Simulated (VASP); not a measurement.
# GeN at 2 levels of theory: results, times and hardware

The system is a crystal of composition GeN. A run at the r²SCAN level (4 atoms, 6×6×4 k mesh) needed 2.5 min in VASP, with 1 MPI rank on an AMD EPYC 9R14 (Zen 4). Every run below took under five minutes.

Cell: 4 atoms, space group P6_3mc, edges of 3.208, 3.208 and 5.212 Å, angles of 90°, 90° and 60°, 11.61 Å³ per atom. Single points with forces and stress, run with VASP 6.6.1. Settings: a 6×6×4 k mesh; no spin polarisation. Each run used 1 MPI rank on an AMD EPYC 9R14 (Zen 4).

| Method | Basis | Gap (eV) | Pressure (GPa) | Largest force (eV/Å) | Wall time |
| --- | --- | --- | --- | --- | --- |
| PBEsol | PAW (Ge_d, N), 600 eV | none | 21.5 | 0.035 | 36 s |
| r²SCAN | PAW (Ge_d, N), 660 eV | none | 24.5 | 0.063 | 2.5 min |

No ratio is drawn from the two times, since the runs differ in settings. The time of r²SCAN includes a first step with PBE, which took 36 s.

Each step of the r²SCAN run was launched with `mpirun -np 1 vasp_std > vasp.out`.

Each time is the wall time of a single run on a host shared with other jobs, which makes it rough. The results hold for the settings shown, and need not be converged.
